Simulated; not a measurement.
# Timings for PbH2: PBE, HSE06 and more

The system is a crystal of composition PbH2. A run at the HSE06 level (3 atoms, 6×6×6 k mesh) took 19 s, on 2 threads of an Arm Neoverse V1. Every run below took under a minute.

Cell: 3 atoms, space group Fm-3m, edges of 3.971 Å, angles of 60°, 14.76 Å³ per atom. Single points with forces and stress, computed with an electronic-structure code. Settings: a 6×6×6 k mesh; no spin polarisation.

| Method | Basis | Gap (eV) | Pressure (GPa) | Wall time | Hardware | Notes |
| --- | --- | --- | --- | --- | --- | --- |
| PBE | PAW, 420 eV | none | 0.4 | 0.36 s | 4 threads, Arm Neoverse V1 |  |
| r²SCAN | PAW, 500 eV | none | −0.4 | 1.4 s | 4 threads, Arm Neoverse N1 | also fields on a grid |
| HSE06 | PAW, 420 eV | none | −0.2 | 19 s | 2 threads, Arm Neoverse V1 |  |

No ratio to PBE is drawn for r²SCAN or HSE06, since the runs differ in hardware or settings.

Starting cell: 3 atoms, space group Fm-3m, edges of 3.540 Å, angles of 60°, 10.46 Å³ per atom. Relaxation of cell and atoms, computed with an electronic-structure code. Settings: plane waves to 500 eV with PAW; an 8×8×8 k mesh; no spin polarisation. r²SCAN took 5.2 s on 2 threads of an Intel Xeon Platinum 8488C (Sapphire Rapids). Result: relaxed volume 14.77 Å³/atom, no gap.

The HSE06 run was launched with `dft run input.yaml --threads 2 --pin off --max-ram 2211MiB --backend cpu --events-out ev --progress --plain --runs-dir out`.

Each time is the wall time of a single run on a host shared with other jobs, which makes it rough. The program was a development build of December 2026, and later builds may differ in speed. Results belong to these settings; their convergence is not shown here.
